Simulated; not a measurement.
# The cost of calculations on CH6BNOS

CH6BNOS (SMILES COB(N)S) has 11 atoms, and is taken here as neutral and with spin multiplicity 1. A run at the CCSD(T)/def2-TZVPP level (250 basis functions) finished in 2.5 min, on 4 threads of an Arm Neoverse V1. Every run below took under five minutes.

Neighbour distances include: B–S 1.84 Å, C–O 1.40 Å, B–O 1.37 Å, B–N 1.40 Å. Single points, computed with an electronic-structure code. Hardware for each run: 4 threads of an Arm Neoverse V1.

| Method | Basis | Energy (hartree) | Correlation energy (hartree) | HOMO–LUMO gap (eV) | Dipole (D) | Wall time | Notes |
| --- | --- | --- | --- | --- | --- | --- | --- |
| LDA | def2-TZVPP (250 functions) | −591.92100 | – | 5.50 | – | 1.3 s |  |
| revPBE-D4 | def2-TZVPP (250 functions) | −594.83034 | – | 5.59 | – | 2.0 s |  |
| B97M-V | def2-TZVPP (250 functions) | −594.82287 | – | 6.10 | – | 9.5 s |  |
| r²SCAN-D4 | def2-TZVPP (250 functions) | −594.80941 | – | 6.30 | 1.06 | 4.8 s | also forces |
| HSE06-D4 | def2-TZVPP (250 functions) | −594.56422 | – | 6.94 | – | 3.2 s |  |
| PBE0-D4 | def2-TZVPP (250 functions) | −594.58260 | – | 7.72 | – | 2.9 s |  |
| r²SCAN0-D4 | def2-TZVPP (250 functions) | −594.78309 | – | 8.24 | – | 4.9 s |  |
| PBE-QIDH | def2-TZVPP (250 functions) | −594.46457 | – | – | – | 5.5 s | 9 frozen orbitals |
| MP2 | def2-QZVPP (478 functions) | −594.08942 | −0.96684 | – | – | 21 s | 9 frozen orbitals |
| RPA@PBE | def2-TZVPP (250 functions) | −594.50943 | −1.46329 | – | – | 4.9 s | 9 frozen orbitals |
| CCSD(T) | def2-TZVPP (250 functions) | −594.08105 | −0.97915 | – | – | 2.5 min | 9 frozen orbitals |

On like hardware and at like settings, PBE-QIDH/def2-TZVPP took about 4.2 times as long as LDA/def2-TZVPP, RPA@PBE/def2-TZVPP about 3.8 times and CCSD(T)/def2-TZVPP about 120 times. No ratio to LDA/def2-TZVPP is drawn for r²SCAN-D4/def2-TZVPP or MP2/def2-QZVPP, since the runs differ in settings.

The CCSD(T)/def2-TZVPP run was launched with `dft run in.yaml --threads 4 --pin off --events-out ev --progress --plain --max-ram 10444MiB`.

Each time is the wall time of a single run on a shared host, where other jobs can slow it. The program was a development build of December 2026, and later builds may differ in speed. Unless noted, its times include a search for a lower state from other starts. The results hold for the settings shown, and need not be converged.
